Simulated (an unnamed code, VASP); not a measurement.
# How long does r²SCAN take for NaBiCl4?

The system is a crystal of composition NaBiCl4. A relaxation of cell and atoms at the r²SCAN+rVV10 level (6 atoms, 4×6×4 k mesh) took 1.9 min in the unnamed code, on 2 threads of an AMD EPYC 7R13 (Zen 3).

Starting cell: 6 atoms, space group P2/m, edges of 6.336, 4.127 and 6.607 Å, angles of 90°, 94° and 90°, 28.72 Å³ per atom. Relaxation of cell and atoms, computed with the unnamed code. Settings: plane waves to 500 eV with PAW; a 4×6×4 k mesh; no spin polarisation. r²SCAN+rVV10 took 1.9 min on 2 threads of an AMD EPYC 7R13 (Zen 3). Result: relaxed volume 27.79 Å³/atom, gap 2.79 eV.

The cell is the same as at the start above. Single point with forces and stress, run with VASP 6.6.1. Settings: plane waves to 500 eV with PAW (Bi_d, Cl, Na_pv); a 4×6×4 k mesh; no spin polarisation; PBEsol. Result: gap 2.39 eV, pressure 0.0 GPa.

The r²SCAN+rVV10 run was launched with `dft run input.yaml --threads 2 --pin off --max-ram 29491MiB --backend cpu --events-out ev --progress --plain --runs-dir out`.

Each time is the wall time of a single run on a shared host, where other jobs can slow it. The unnamed code was a development build of December 2026, and later builds may differ in speed. Gaps are read on the k mesh, which can miss the band edges. Results belong to these settings; their convergence is not shown here.
